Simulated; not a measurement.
Timings for C6H5Cl2F: r²SCAN, CCSD(T) and more

C6H5Cl2F (SMILES C=C1CC(Cl)C(F)=C1Cl) has 14 atoms, and is taken here as neutral and with spin multiplicity 1. A run at the CCSD(T)/def2-SVP level (159 basis functions) needed 69 s, on 4 threads of an Arm Neoverse V1.

Neighbour distances: C–Cl 1.72 to 1.84 Å, C–F 1.32 Å, C–C 1.34 to 1.54 Å, C–H 1.09 to 1.10 Å. Single points, run with an electronic-structure code. Each run used 4 threads of an Arm Neoverse V1.

Method   Basis                       Energy (hartree)  Correlation energy (hartree)  Wall time  Notes
MP2      def2-TZVPP (371 functions)  −1250.24327       −1.58017                      18 s       17 frozen orbitals
CCSD(T)  def2-SVP (159 functions)    −1249.31519       −1.35042                      69 s       17 frozen orbitals

No ratio is drawn from the two times, since the runs differ in settings.

Another geometry was used too. Neighbour distances: C–Cl 1.71 to 1.81 Å, C–F 1.33 Å, C–C 1.33 to 1.53 Å, C–H 1.08 to 1.09 Å. Single point, computed with an electronic-structure code. Settings: def2-SVP (159 functions); no search from other starts. r²SCAN-D4 took 2.6 s on 4 threads of an Arm Neoverse V1. Result: energy −1251.08383 hartree.

The CCSD(T)/def2-SVP run was launched with:
    dft run input.yaml --threads 4 --pin off --max-ram 7830MiB --events-out events.jsonl --progress --plain --runs-dir runs

Each time is the wall time of a single run on a host shared with other jobs, which makes it rough. The program was a development build of December 2026, and later builds may differ in speed. Unless noted, its times include a search for a lower state from other starts. Results belong to these settings; their convergence is not shown here.
